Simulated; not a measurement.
What PBE and RPA@PBE cost for Ti3O4

Ti3O4 has 7 atoms, and is taken here with a charge of +1 and with spin multiplicity 2. A run at the RPA@PBE/def2-TZVP level (259 basis functions) took 20 s, on 4 threads of an Arm Neoverse V2, building on an earlier run.

Neighbour distances: Ti–Ti 2.49 to 3.17 Å, Ti–O 1.72 to 1.97 Å. Single points, computed with an electronic-structure code. Settings: unrestricted; no search from other starts. Each one ran with 4 threads of an Arm Neoverse V2.

Method     Basis                      Energy (hartree)  Correlation energy (hartree)  Wall time  Notes
PBE-D4     def2-TZVP (259 functions)  −2848.57543       –                             12 s       started from an earlier run; also forces
B97M-V     def2-TZVP (259 functions)  −2848.74705       –                             37 s       started from an earlier run
r²SCAN-D4  def2-TZVP (259 functions)  −2849.27785       –                             30 s       started from an earlier run
HF         STO-3G (74 functions)      −2815.03736       –                             1.4 s
LC-ωPBE    def2-TZVP (259 functions)  −2848.67905       –                             42 s       started from an earlier run
PBE0-D4    def2-TZVP (259 functions)  −2848.53100       –                             92 s       started from an earlier run
MP2        def2-TZVP (259 functions)  −2846.80000       −2.02062                      26 s       19 frozen orbitals; started from an earlier run
RPA@PBE    def2-TZVP (259 functions)  −2847.62845       −3.17816                      20 s       19 frozen orbitals; started from an earlier run

No ratio to PBE-D4/def2-TZVP is drawn for the higher levels, since the runs differ in settings. ⟨S²⟩ of the unrestricted determinant reaches 1.68, against 0.75 for a pure spin state.

The RPA@PBE/def2-TZVP run was launched with:
    dft run in.yaml --threads 4 --pin off --events-out ev --progress --plain --max-ram 4787MiB

Each time is the wall time of a single run on a shared host, where other jobs can slow it. The program was a development build of December 2026, and later builds may differ in speed. The results hold for the settings shown, and need not be converged.
